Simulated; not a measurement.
# How long does CCSD(T) take for CH6BGeNS?

CH6BGeNS has 11 atoms, and is taken here as neutral and with spin multiplicity 1. A run at the CCSD(T)/def2-TZVPP level (267 basis functions) took 4.7 min, on 4 threads of an Arm Neoverse V2. Every run below took under five minutes.

Neighbour distances include: Ge–S 2.25 Å, B–Ge 2.09 Å, C–N 1.16 Å, B–C 1.51 Å. Single points, run with an electronic-structure code. Each run used 4 threads of an Arm Neoverse V2.

| Method | Basis | Energy (hartree) | Correlation energy (hartree) | HOMO–LUMO gap (eV) | Dipole (D) | Wall time | Notes |
| --- | --- | --- | --- | --- | --- | --- | --- |
| BLYP-D4 | def2-TZVPP (267 functions) | −2596.59168 | – | 3.37 | – | 2.6 s |  |
| revPBE-D4 | def2-TZVPP (267 functions) | −2596.32968 | – | 3.47 | – | 2.5 s |  |
| B97M-V | def2-TZVPP (267 functions) | −2596.08336 | – | 4.01 | – | 10 s |  |
| r²SCAN-D4 | def2-TZVPP (267 functions) | −2596.46332 | – | 3.90 | 3.47 | 6.0 s | also forces |
| CAM-B3LYP-D4 | def2-TZVPP (267 functions) | −2596.63631 | – | 7.79 | – | 4.8 s |  |
| HSE06-D4 | def2-TZVPP (267 functions) | −2596.00944 | – | 4.74 | – | 4.4 s |  |
| PBE0-D4 | def2-TZVPP (267 functions) | −2596.02387 | – | 5.50 | – | 4.0 s |  |
| PBE-QIDH | def2-TZVPP (267 functions) | −2595.58043 | – | – | – | 7.5 s | 17 frozen orbitals |
| MP2 | def2-QZVPP (510 functions) | −2594.71444 | −1.21798 | – | – | 30 s | 17 frozen orbitals |
| RPA@PBE | def2-TZVPP (267 functions) | −2594.85352 | −1.48956 | – | – | 6.5 s | 17 frozen orbitals |
| CCSD(T) | def2-TZVPP (267 functions) | −2594.43060 | −0.99234 | – | – | 4.7 min | 17 frozen orbitals |

With matching settings and hardware, PBE-QIDH/def2-TZVPP took about 2.9 times as long as BLYP-D4/def2-TZVPP, RPA@PBE/def2-TZVPP about 2.5 times and CCSD(T)/def2-TZVPP about 110 times. No ratio to BLYP-D4/def2-TZVPP is drawn for r²SCAN-D4/def2-TZVPP or MP2/def2-QZVPP, since the runs differ in settings.

The CCSD(T)/def2-TZVPP run was launched with `dft run in.yaml --threads 4 --pin off --events-out ev --progress --plain --max-ram 10444MiB`.

Times are wall-clock times, each measured once on a host shared with other jobs, which makes it rough. The times of the program are those of a development build of December 2026. Unless noted, its times include a search for a lower state from other starts. Results belong to these settings; their convergence is not shown here.
